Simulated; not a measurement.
# C5H4BrClO at 2 levels of theory: results, times and hardware

C5H4BrClO (SMILES O=C1CC2(Br)C(Cl)C12) has 12 atoms, and is taken here as neutral and with spin multiplicity 1. A run at the r²SCAN-D4/def2-SVP level (154 basis functions) needed 1.5 s, on 4 threads of an Intel Xeon Platinum 8488C (Sapphire Rapids).

Neighbour distances include: C–Br 1.90 Å, C–Cl 1.75 Å, C–O 1.19 Å, C–C 1.49 to 1.53 Å. Single points, computed with an electronic-structure code. Each run used 4 threads of an Intel Xeon Platinum 8488C (Sapphire Rapids).

| Method | Basis | Energy (hartree) | Wall time | Notes |
| --- | --- | --- | --- | --- |
| r²SCAN-D4 | def2-SVP (154 functions) | −3301.61133 | 1.5 s | no search from other starts |
| HF | STO-3G (61 functions) | −3262.36904 | 0.30 s |  |

No cost ratio is given, since the runs differ in settings.

The r²SCAN-D4/def2-SVP run was launched with `dft run input.yaml --threads 4 --pin off --max-ram 7830MiB --events-out events.jsonl --progress --plain --runs-dir runs`.

Times are wall-clock times, each measured once on a shared host, where other jobs can slow it. The program was a development build of December 2026, and later builds may differ in speed. Unless noted, its times include a search for a lower state from other starts. Results belong to these settings; their convergence is not shown here.
